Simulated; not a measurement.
# CoGe: results and run times by method

CoGe has 2 atoms, and is taken here as neutral and with spin multiplicity 4, which need not be its ground state. A run at the CCSD(T)/def2-QZVPP level (189 basis functions) needed 2.4 min, on one NVIDIA H100 GPU and 2 threads of an AMD EPYC 7R13 (Zen 3).

Neighbour distances: Co–Ge 2.24 Å. Single points, run with an electronic-structure code.

| Method | Basis | Energy (hartree) | Correlation energy (hartree) | Wall time | Hardware | Notes |
| --- | --- | --- | --- | --- | --- | --- |
| BLYP | def2-TZVPP (112 functions) | −3459.87881 | – | 20 s | 1 × NVIDIA H100 + 2 threads, AMD EPYC 7R13 (Zen 3) | unrestricted |
| PBE | def2-TZVPP (112 functions) | −3459.18221 | – | 52 s | 1 × NVIDIA H100 + 2 threads, AMD EPYC 7R13 (Zen 3) | unrestricted |
| r²SCAN | def2-TZVPP (112 functions) | −3459.69571 | – | 32 s | 1 × NVIDIA H100 + 2 threads, AMD EPYC 7R13 (Zen 3) | unrestricted |
| HF | def2-TZVPP (112 functions) | −3456.71202 | – | 1.8 min | 1 thread, AMD EPYC 7R13 (Zen 3) | unrestricted |
| B3LYP | def2-TZVPP (112 functions) | −3459.80432 | – | 25 s | 1 × NVIDIA H100 + 2 threads, AMD EPYC 7R13 (Zen 3) | unrestricted |
| PBE0 | def2-TZVPP (112 functions) | −3459.21715 | – | 17 s | 1 × NVIDIA H100 + 2 threads, AMD EPYC 7R13 (Zen 3) | unrestricted |
| ωB97M-V | def2-TZVPP (112 functions) | −3459.51351 | – | 24 s | 1 × NVIDIA H100 + 2 threads, AMD EPYC 7R13 (Zen 3) | unrestricted |
| B2PLYP | def2-TZVPP (112 functions) | −3459.01726 | – | 24 s | 1 × NVIDIA H100 + 2 threads, AMD EPYC 7R13 (Zen 3) | 23 frozen orbitals; unrestricted |
| RPA@PBE | def2-TZVPP (112 functions) | −3457.24297 | −0.71731 | 18 s | 1 × NVIDIA H100 + 2 threads, AMD EPYC 7R13 (Zen 3) | 23 frozen orbitals; unrestricted |
| CCSD(T) | def2-TZVPP (112 functions) | −3457.08542 | −0.44053 | 95 s | 1 × NVIDIA H100 + 2 threads, AMD EPYC 7R13 (Zen 3) | 23 frozen orbitals; restricted open-shell |
| CCSD(T) | def2-QZVPP (189 functions) | −3457.18253 | −0.46687 | 2.4 min | 1 × NVIDIA H100 + 2 threads, AMD EPYC 7R13 (Zen 3) | 23 frozen orbitals; restricted open-shell |

No ratio to PBE/def2-TZVPP is drawn for the higher levels, because of different settings or searches for a lower state. ⟨S²⟩ of the unrestricted determinant reaches 5.34, against 3.75 for a pure spin state. The T1 diagnostic reaches 0.081, so coupled cluster is less dependable here than usual. A busy host probably lengthened the runs of ωB97M-V/def2-TZVPP and B2PLYP/def2-TZVPP.

The CCSD(T)/def2-QZVPP run was launched with `dft run in.yaml --threads 2 --pin off --events-out ev --progress --plain --max-ram 15360MiB --backend cuda --devices 0, --max-vram 18GiB`.

Each time is the wall time of a single run on a host shared with other jobs, which makes it rough. Other jobs may have used the GPU too. The times of the program are those of a development build of December 2026. Unless noted, its times include a search for a lower state from other starts. The results hold for the settings shown, and need not be converged.
